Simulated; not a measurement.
The cost of calculations on TeS3

The system is a periodic cell of composition TeS3. A run at the r²SCAN level (8 atoms, 8×6×4 k mesh) finished in 6.8 min, on 1 thread of an Intel Xeon Platinum 8488C (Sapphire Rapids). Every run below took under ten minutes.

Cell: 8 atoms, space group P-1, edges of 4.444, 7.491 and 8.439 Å, angles of 75°, 75.6° and 73°, 31.86 Å³ per atom. Single points with forces and stress, run with an electronic-structure code. Settings: no spin polarisation. Each run used 1 thread of an Intel Xeon Platinum 8488C (Sapphire Rapids).

Method  Basis        k mesh  Gap (eV)  Pressure (GPa)  Largest force (eV/Å)  Wall time  Notes
PBE     PAW, 420 eV  6×4×4   none      0.0             0.020                 23 s
r²SCAN  PAW, 500 eV  8×6×4   none      −1.0            0.376                 6.8 min    also bands on a path, DOS, Bader charges, populations and fields on a grid

No ratio is drawn from the two times, since the runs differ in settings.

The r²SCAN run was launched with:
    dft run input.yaml --threads 1 --pin off --max-ram 2560MiB --backend cpu --events-out ev --progress --plain --runs-dir out

Times are wall-clock times, each measured once on a host shared with other jobs, which makes it rough. The times of the program are those of a development build of December 2026. The results hold for the settings shown, and need not be converged.
